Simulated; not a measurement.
# How long does CCSD(T) take for C6H7NO?

C6H7NO (SMILES C=Cc1cc(O)c[nH]1) has 15 atoms, and is taken here as neutral and with spin multiplicity 1. A run at the CCSD(T)/def2-SVP level (147 basis functions) took 1.8 min, on 2 threads of an Intel Xeon at 2.5 GHz (Skylake/Cascade Lake). Every run below took under five minutes.

Neighbour distances include: C–O 1.36 Å, C–N 1.37 Å, C–C 1.35 to 1.44 Å, O–H 0.96 Å. Single points, run with an electronic-structure code. Each one ran with 2 threads of an Intel Xeon at 2.5 GHz (Skylake/Cascade Lake).

| Method | Basis | Energy (hartree) | Correlation energy (hartree) | Wall time | Notes |
| --- | --- | --- | --- | --- | --- |
| MP2 | def2-TZVPP (346 functions) | −362.08612 | −1.39874 | 48 s | 8 frozen orbitals |
| CCSD(T) | def2-SVP (147 functions) | −361.51182 | −1.23101 | 1.8 min | 8 frozen orbitals |

No ratio is drawn from the two times, since the runs differ in settings.

Another geometry was used too. Neighbour distances include: C–O 1.36 Å, C–N 1.36 Å, C–C 1.33 to 1.44 Å, O–H 0.96 Å. Single point, computed with an electronic-structure code. Settings: def2-SVP (147 functions); no search from other starts. r²SCAN-D4 took 5.7 s on 2 threads of an Intel Xeon at 2.5 GHz (Skylake/Cascade Lake). Result: energy −362.32261 hartree, HOMO–LUMO gap 3.44 eV.

The CCSD(T)/def2-SVP run was launched with `dft run input.yaml --threads 2 --pin off --max-ram 5220MiB --events-out events.jsonl --progress --plain --runs-dir runs`.

Each time is the wall time of a single run on a shared host, where other jobs can slow it. The times of the program are those of a development build of December 2026. Unless noted, its times include a search for a lower state from other starts. Results belong to these settings; their convergence is not shown here.
